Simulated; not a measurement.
The cost of calculations on RbHgF3

The system is a crystal of composition RbHgF3. A run at the HSE06 level (5 atoms, 6×6×4 k mesh) needed 6.4 min, on 1 thread of an AMD EPYC 9R45 (Zen 5). Every run below took under ten minutes.

Cell: 5 atoms, space group P4/mmm, edges of 3.682, 3.682 and 6.940 Å, angles of 90°, 18.82 Å³ per atom. Single points, computed with an electronic-structure code. Settings: plane waves to 420 eV with PAW; no spin polarisation. Hardware for each run: 1 thread of an AMD EPYC 9R45 (Zen 5).

Method  k mesh  Gap (eV)  Pressure (GPa)  Largest force (eV/Å)  Wall time  Notes
PBE     8×8×4   1.90      –               –                     2.2 s      started from an earlier run; also analysis of states
PBEsol  8×8×4   1.81      −3.0            0.239                 26 s       also forces, stress, bands on a path, DOS, Bader charges, populations and fields on a grid
HSE06   6×6×4   3.54      −2.0            0.403                 6.4 min    also forces, stress, bands on a path, DOS, populations and fields on a grid

No ratio to PBE is drawn for HSE06, since the runs differ in settings.

The HSE06 run was launched with:
    dft run input.yaml --threads 1 --pin off --max-ram 2560MiB --backend cpu --events-out ev --progress --plain --runs-dir out

Times are wall-clock times, each measured once on a host shared with other jobs, which makes it rough. The program was a development build of December 2026, and later builds may differ in speed. Gaps are read on the k mesh, which can miss the band edges. Results belong to these settings; their convergence is not shown here.
